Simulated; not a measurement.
# The cost of calculations on C5H7NO2

C5H7NO2 (SMILES C=COC(=C)NC=O) has 15 atoms, and is taken here as neutral and with spin multiplicity 1. A run at the CCSD(T)/def2-SVP level (147 basis functions) took 96 s, on 2 threads of an Arm Neoverse V1. Every run below took under five minutes.

Neighbour distances include: C–O 1.21 to 1.37 Å, C–N 1.37 to 1.40 Å, C–C 1.33 to 1.34 Å, N–H 1.02 Å. Single points, run with an electronic-structure code. Each run used 2 threads of an Arm Neoverse V1.
- MP2 (def2-TZVPP, 346 functions; 8 frozen orbitals): 23 s; energy −399.16502 hartree, correlation energy −1.46261 hartree
- CCSD(T) (def2-SVP, 147 functions; 8 frozen orbitals): 96 s; energy −398.52118 hartree, correlation energy −1.27862 hartree

No ratio is drawn from the two times, since the runs differ in settings.

Another geometry was used too. Neighbour distances include: C–O 1.20 to 1.37 Å, C–N 1.36 to 1.40 Å, C–C 1.32 to 1.33 Å, N–H 1.01 Å. Single point, computed with an electronic-structure code. Settings: def2-SVP (147 functions); no search from other starts. r²SCAN-D4 took 3.6 s on 2 threads of an Arm Neoverse V1. Result: energy −399.38268 hartree, HOMO–LUMO gap 4.52 eV.

The CCSD(T)/def2-SVP run was launched with `dft run input.yaml --threads 2 --pin off --max-ram 5220MiB --events-out events.jsonl --progress --plain --runs-dir runs`.

Each time is the wall time of a single run on a host shared with other jobs, which makes it rough. The program was a development build of December 2026, and later builds may differ in speed. Unless noted, its times include a search for a lower state from other starts. The results hold for the settings shown, and need not be converged.
